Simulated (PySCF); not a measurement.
# What OLYP and PBE0 cost for C4H7FO2S

C4H7FO2S (SMILES COC1C(F)CS1=O) has 15 atoms, and is taken here as neutral and with spin multiplicity 1. An NMR calculation at the PBE0/pcSseg-1 level (178 basis functions) needed 25 s in PySCF, on 1 thread of an Arm Neoverse V1. Every run below took under five minutes.

Neighbour distances include: S–O 1.46 Å, C–S 1.87 to 1.91 Å, C–F 1.37 Å, C–O 1.38 to 1.41 Å. NMR calculations with field gradients, run with PySCF 2.14.0 (with in-house routines). Settings: density fitting. Each one ran with 1 thread of an Arm Neoverse V1.
- OLYP (ANO-RCC-VDZP, 151 functions; also a triplet excitation): 90 s; mean C shielding 107.1 ppm, mean H shielding 27.93 ppm, HOMO–LUMO gap 4.49 eV
- PBE0 (pcSseg-1, 178 functions): 25 s; mean C shielding 107.1 ppm, mean H shielding 27.78 ppm, HOMO–LUMO gap 6.77 eV
- X3LYP (6-311G**, 194 functions; also fields on a grid): 35 s; mean C shielding 104.9 ppm, mean H shielding 28.37 ppm, HOMO–LUMO gap 6.41 eV

No ratio to OLYP/ANO-RCC-VDZP is drawn for PBE0/pcSseg-1 or X3LYP/6-311G**, since the runs differ in settings.

Times are wall-clock times, each measured once on a host shared with other jobs, which makes it rough. Results belong to these settings; their convergence is not shown here.
